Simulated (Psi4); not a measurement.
# How long does B2PLYP take for GaPH2O?

GaPH2O has 5 atoms, and is taken here with a charge of +1 and with spin multiplicity 2. A run at the B2PLYP/def2-SVPD level (101 basis functions) took 36 s in Psi4, on 1 thread of an AMD EPYC 7R43 (Zen 3).

Neighbour distances: Ga–P 2.40 Å, P–O 1.50 Å, Ga–H 1.69 Å, P–H 1.48 Å. Single points, computed with Psi4 1.11. Settings: unrestricted.

| Method | Basis | Energy (hartree) | Wall time | Hardware | Notes |
| --- | --- | --- | --- | --- | --- |
| PBE | def2-SVPD (101 functions) | −2341.34066 | 21 s | 1 thread, Intel Xeon 6975P-C (Granite Rapids) |  |
| r²SCAN | def2-SVPD (101 functions) | −2341.78788 | 53 s | 1 thread, Intel Xeon 6975P-C (Granite Rapids) | also forces |
| B3LYP | 6-31G* (73 functions) | −2342.03611 | 28 s | 1 thread, Intel Xeon Platinum 8259CL (Cascade Lake) | Cartesian functions |
| ωB97M-V | def2-SVPD (101 functions) | −2341.70437 | 3.3 min | 1 thread, AMD EPYC 7R43 (Zen 3) |  |
| ωB97X | def2-SVPD (101 functions) | −2341.86330 | 57 s | 1 thread, AMD EPYC 7R43 (Zen 3) | also forces |
| B2PLYP | def2-SVPD (101 functions) | −2341.29259 | 36 s | 1 thread, AMD EPYC 7R43 (Zen 3) | 15 frozen orbitals; density fitting for correlation |

No ratio to PBE/def2-SVPD is drawn for the higher levels, since the runs differ in hardware or settings.

The B2PLYP/def2-SVPD run was launched with `psi4 -n 1 gah2op.in gah2op.out`.

Times are wall-clock times, each measured once on a host shared with other jobs, which makes it rough. Results belong to these settings; their convergence is not shown here.
